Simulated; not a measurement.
# The cost of calculations on Cd3Se2S

The system is a crystal of composition Cd3Se2S. A run at the r²SCAN level (12 atoms, 4×4×4 k mesh) finished in 4.1 min, on 1 thread of an Intel Xeon at 2.5 GHz (Skylake/Cascade Lake).

Cell: 12 atoms, space group Cmc2_1, edges of 7.483, 7.483 and 7.042 Å, angles of 90°, 90° and 60°, 28.45 Å³ per atom. Single points, run with an electronic-structure code. Settings: a 4×4×4 k mesh; no spin polarisation. Each one ran with 1 thread of an Intel Xeon at 2.5 GHz (Skylake/Cascade Lake).
- PBE (plane waves to 420 eV with PAW; started from an earlier run; also analysis of states): 5.3 min; gap 0.72 eV
- r²SCAN (plane waves to 500 eV with PAW; also forces and stress): 4.1 min; gap 1.20 eV, pressure −1.4 GPa, largest force 0.013 eV/Å

No cost ratio is given, since the runs differ in settings.

The r²SCAN run was launched with `dft run input.yaml --threads 1 --pin off --max-ram 2560MiB --backend cpu --events-out ev --progress --plain --runs-dir out`.

Times are wall-clock times, each measured once on a shared host, where other jobs can slow it. The times of the program are those of a development build of December 2026. Gaps are read on the k mesh, which can miss the band edges. Results belong to these settings; their convergence is not shown here.
